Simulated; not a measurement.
# The cost of calculations on CH5AlBN

CH5AlBN has 9 atoms, and is taken here as neutral and with spin multiplicity 1. A geometry optimisation at the PBE0-D4/def2-TZVP level (160 basis functions) took 9.0 s, on 2 threads of an AMD EPYC 9R45 (Zen 5). Every run below took under ten seconds.

Neighbour distances at the start include: Al–N 1.79 Å, Al–C 1.96 Å, B–C 1.37 Å, Al–H 1.60 Å. Geometry optimisation, computed with an electronic-structure code. Settings: def2-TZVP (160 functions). PBE0-D4 took 9.0 s on 2 threads of an AMD EPYC 9R45 (Zen 5). Result: energy −362.92240 hartree, dipole 0.90 D.

Neighbour distances at the start include: Al–N 2.12 Å, Al–C 1.99 Å, B–C 1.28 Å, Al–H 1.60 Å. Geometry optimisation, computed with an electronic-structure code. Settings: def2-SVP (85 functions). PBE-D4 took 9.5 s on 2 threads of an AMD EPYC 9R45 (Zen 5). Result: energy −362.65809 hartree, dipole 1.39 D.

The PBE0-D4/def2-TZVP run was launched with `dft run in.yaml --threads 2 --pin off --events-out ev --progress --plain --max-ram 4352MiB`.

Each time is the wall time of a single run on a shared host, where other jobs can slow it. The times of the program are those of a development build of December 2026. Unless noted, its times include a search for a lower state from other starts. Results belong to these settings; their convergence is not shown here.
